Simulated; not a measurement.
# VPt2: results and run times by method

The system is a crystal of composition VPt2. A relaxation of cell and atoms at the r²SCAN level (3 atoms, 18×18×18 k mesh) needed 13 min, on 1 thread of an Arm Neoverse V1.

Starting cell: 3 atoms, space group Immm, edges of 4.774 Å, angles of 146.8°, 133.1° and 58.7°, 14.39 Å³ per atom. Relaxations of cell and atoms, computed with an electronic-structure code. Settings: no spin polarisation.

| Method | Basis | k mesh | Relaxed volume (Å³/atom) | Gap (eV) | Wall time | Hardware | Notes |
| --- | --- | --- | --- | --- | --- | --- | --- |
| PBE | PAW, 420 eV | 16×16×16 | 14.71 | none | 3.9 min | 2 threads, AMD EPYC (Zen 3) |  |
| PBEsol | PAW, 420 eV | 18×18×18 | 14.17 | none | 7.4 min | 1 thread, Arm Neoverse V1 | also fields on a grid |
| r²SCAN | PAW, 500 eV | 18×18×18 | 14.40 | none | 13 min | 1 thread, Arm Neoverse V1 |  |

No ratio to PBE is drawn for r²SCAN, since the runs differ in hardware and settings.

The r²SCAN run was launched with `dft run input.yaml --threads 1 --pin off --max-ram 2560MiB --backend cpu --events-out ev --progress --plain --runs-dir out`.

Times are wall-clock times, each measured once on a shared host, where other jobs can slow it. The program was a development build of December 2026, and later builds may differ in speed. The results hold for the settings shown, and need not be converged.
